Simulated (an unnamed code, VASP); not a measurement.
# Tl2SnS4: results and run times by method

The system is a crystal of composition Tl2SnS4. A relaxation of cell and atoms at the r²SCAN+rVV10 level (7 atoms, 4×4×6 k mesh) took 72 min in VASP, with 1 MPI rank on an Intel Xeon.

Starting cell: 7 atoms, space group P-42m, edges of 7.045, 7.045 and 4.022 Å, angles of 90°, 28.52 Å³ per atom. Relaxation of cell and atoms, run with VASP 6.6.1. Settings: plane waves to 550 eV with PAW (S, Sn_d, Tl_d); a 4×4×6 k mesh; no spin polarisation. r²SCAN+rVV10 took 72 min with 1 MPI rank on an Intel Xeon. Result: relaxed volume 28.66 Å³/atom, no gap.

The time of r²SCAN+rVV10 includes a first relaxation with PBE, which took 30 min.

Starting cell: 7 atoms, space group P-42m, edges of 5.901, 5.901 and 5.977 Å, angles of 90°, 29.73 Å³ per atom. Relaxation of cell and atoms, run with the unnamed code. Settings: plane waves to 420 eV with PAW; a 4×4×4 k mesh; no spin polarisation; PBEsol. Result: relaxed volume 28.52 Å³/atom, no gap.

Each step of the r²SCAN+rVV10 run was launched with `mpirun -np 1 vasp_std > vasp.out`.

Each time is the wall time of a single run on a shared host, where other jobs can slow it. Results belong to these settings; their convergence is not shown here.
